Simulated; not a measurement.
# The cost of calculations on CH2Si

CH2Si has 4 atoms, and is taken here with a charge of +1 and with spin multiplicity 4, which need not be its ground state. A run at the CCSDT(Q)/cc-pVTZ level (92 basis functions) needed 22 s, on one NVIDIA H100 GPU and 2 threads of an AMD EPYC 7R13 (Zen 3). Every run below took under a minute.

Neighbour distances: Si–C 1.86 Å, C–H 1.09 Å. Single points, computed with an electronic-structure code.

| Method | Basis | Energy (hartree) | Correlation energy (hartree) | Wall time | Hardware | Notes |
| --- | --- | --- | --- | --- | --- | --- |
| PBE | cc-pVTZ (92 functions) | −328.12127 | – | 7.5 s | 1 × NVIDIA H100 + 2 threads, AMD EPYC 7R13 (Zen 3) | unrestricted |
| r²SCAN | cc-pVTZ (92 functions) | −328.27730 | – | 12 s | 1 × NVIDIA H100 + 2 threads, AMD EPYC 7R13 (Zen 3) | unrestricted |
| HF | cc-pVTZ (92 functions) | −327.56539 | – | 1.8 s | 1 thread, AMD EPYC 7R13 (Zen 3) | unrestricted |
| B3LYP | cc-pVTZ (92 functions) | −328.34413 | – | 7.5 s | 1 × NVIDIA H100 + 2 threads, AMD EPYC 7R13 (Zen 3) | unrestricted |
| PBE0 | cc-pVTZ (92 functions) | −328.15357 | – | 9.0 s | 1 × NVIDIA H100 + 2 threads, AMD EPYC 7R13 (Zen 3) | unrestricted |
| ωB97M-V | cc-pVTZ (92 functions) | −328.27826 | – | 16 s | 1 × NVIDIA H100 + 2 threads, AMD EPYC 7R13 (Zen 3) | unrestricted |
| B2PLYP | cc-pVTZ (92 functions) | −328.16656 | – | 16 s | 1 × NVIDIA H100 + 2 threads, AMD EPYC 7R13 (Zen 3) | 6 frozen orbitals; unrestricted |
| RPA@PBE | cc-pVTZ (92 functions) | −327.92687 | −0.38378 | 16 s | 1 × NVIDIA H100 + 2 threads, AMD EPYC 7R13 (Zen 3) | 6 frozen orbitals; unrestricted |
| CCSD(T) | cc-pVTZ (92 functions) | −327.78791 | −0.22250 | 16 s | 1 × NVIDIA H100 + 2 threads, AMD EPYC 7R13 (Zen 3) | 6 frozen orbitals; unrestricted |
| CCSD(T) | def2-QZVPP (187 functions) | −327.80510 | −0.23285 | 7.5 s | 1 × NVIDIA H100 + 2 threads, AMD EPYC 7R13 (Zen 3) | 6 frozen orbitals; unrestricted |
| CCSDT(Q) | cc-pVTZ (92 functions) | −327.78963 | −0.22423 | 22 s | 1 × NVIDIA H100 + 2 threads, AMD EPYC 7R13 (Zen 3) | 6 frozen orbitals; unrestricted |
| CCSDTQ | 6-31G (26 functions) | −327.61431 | −0.11802 | 21 s | 1 × NVIDIA H100 + 2 threads, AMD EPYC 7R13 (Zen 3) | 6 frozen orbitals; unrestricted |
| full CI | 6-31G (26 functions) | −327.61430 | – | 7.5 s | 1 × NVIDIA H100 + 2 threads, AMD EPYC 7R13 (Zen 3) | 6 frozen orbitals; restricted open-shell |

No ratio to PBE/cc-pVTZ is drawn for the higher levels, because of different settings or searches for a lower state. CCSDT(Q)/cc-pVTZ lies 1.72 millihartree below CCSD(T)/cc-pVTZ.

The CCSDT(Q)/cc-pVTZ run was launched with `dft run in.yaml --threads 2 --pin off --events-out ev --progress --plain --max-ram 24576MiB --backend cuda --devices 0, --max-vram 18GiB`.

Times are wall-clock times, each measured once on a host shared with other jobs, which makes it rough. Other jobs may have used the GPU too. The program was a development build of December 2026, and later builds may differ in speed. Unless noted, its times include a search for a lower state from other starts. The results hold for the settings shown, and need not be converged.
